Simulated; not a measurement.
# How long does CCSD(T) take for C2H9InSi?

C2H9InSi (SMILES [CH3][InH][CH2][SiH3]) has 13 atoms, and is taken here as neutral and with spin multiplicity 1. A run at the CCSD(T)/def2-TZVPP level (280 basis functions) finished in 5.3 min, on 4 threads of an Arm Neoverse V1.

Neighbour distances include: In–C 2.15 to 2.17 Å, Si–C 1.86 Å, In–H 1.73 Å, Si–H 1.49 Å. Single points, run with an electronic-structure code. Settings: core potential. Each one ran with 4 threads of an Arm Neoverse V1.

| Method | Basis | Energy (hartree) | Correlation energy (hartree) | HOMO–LUMO gap (eV) | Dipole (D) | Wall time | Notes |
| --- | --- | --- | --- | --- | --- | --- | --- |
| PBE-D4 | def2-TZVPP (280 functions) | −561.00121 | – | 4.04 | 1.23 | 3.4 s | also forces |
| r²SCAN-D4 | def2-TZVPP (280 functions) | −561.26236 | – | 4.52 | 1.25 | 6.5 s | also forces |
| B3LYP-D4 | def2-TZVPP (280 functions) | −561.38576 | – | 5.38 | 1.21 | 7.0 s | also forces |
| PBE0-D4 | def2-TZVPP (280 functions) | −561.05010 | – | 5.88 | – | 4.2 s |  |
| ωB97X-V | def2-TZVPP (280 functions) | −561.18338 | – | 9.86 | – | 12 s |  |
| B2PLYP | def2-TZVPP (280 functions) | −560.85007 | – | – | – | 8.0 s | 11 frozen orbitals |
| MP2 | def2-QZVPP (536 functions) | −560.15569 | −1.00711 | – | – | 33 s | 11 frozen orbitals |
| CCSD(T) | def2-TZVPP (280 functions) | −559.99709 | −0.86300 | – | – | 5.3 min | 11 frozen orbitals |

On like hardware and at like settings, r²SCAN-D4/def2-TZVPP took about 1.9 times as long as PBE-D4/def2-TZVPP, and B3LYP-D4/def2-TZVPP about 2.1 times. No ratio to PBE-D4/def2-TZVPP is drawn for the other higher levels, since the runs differ in settings.

The CCSD(T)/def2-TZVPP run was launched with `dft run in.yaml --threads 4 --pin off --events-out ev --progress --plain --max-ram 10444MiB`.

Each time is the wall time of a single run on a shared host, where other jobs can slow it. The program was a development build of December 2026, and later builds may differ in speed. Unless noted, its times include a search for a lower state from other starts. Results belong to these settings; their convergence is not shown here.
